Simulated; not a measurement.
# How long does HSE06 take for Al36BN35H?

The system is a supercell of composition Al36BN35H with a charge of +1 per cell. A run at the HSE06 level (73 atoms, 1×1×1 shifted k mesh) finished in 3.5 min, on 8 threads of an Arm Neoverse V1, building on an earlier run. Every run below took under five minutes.

Cell: 73 atoms, edges of 9.389, 9.389 and 10.035 Å, angles of 90°, 90° and 120°, 10.49 Å³ per atom. Single points with forces, run with an electronic-structure code. Settings: a 1×1×1 shifted k mesh; spin-polarised; total moment held. Each run used 8 threads of an Arm Neoverse V1.

| Method | Basis | Gap (eV) | Largest force (eV/Å) | Net moment (μB) | Wall time | Notes |
| --- | --- | --- | --- | --- | --- | --- |
| PBE | PAW (an earlier set), 420 eV | 1.07 | 0.008 | 2.00 | 7.8 s | started from an earlier run |
| r²SCAN | PAW (an earlier set), 500 eV | 1.70 | 0.280 | 2.00 | 28 s |  |
| HSE06 | PAW (an earlier set), 420 eV | 2.33 | 0.329 | 2.00 | 3.5 min | started from an earlier run; also populations, field gradients and analysis of states |

No ratio to PBE is drawn for r²SCAN or HSE06, since the runs differ in settings. The gap is 1.26 eV wider with HSE06 than with PBE.

The HSE06 run was launched with `dft run input.yaml --threads 8 --pin off --max-ram 19783MiB --backend cpu --events-out ev --progress --plain --runs-dir out`.

Times are wall-clock times, each measured once on a shared host, where other jobs can slow it. The program was a development build of December 2026, and later builds may differ in speed. With spin, its times can include a search for a lower state. Gaps lie between the cell's highest filled and lowest empty level on the k mesh. The 1×1×1 mesh is coarse, and a denser one would cost more. The results hold for the settings shown, and need not be converged.
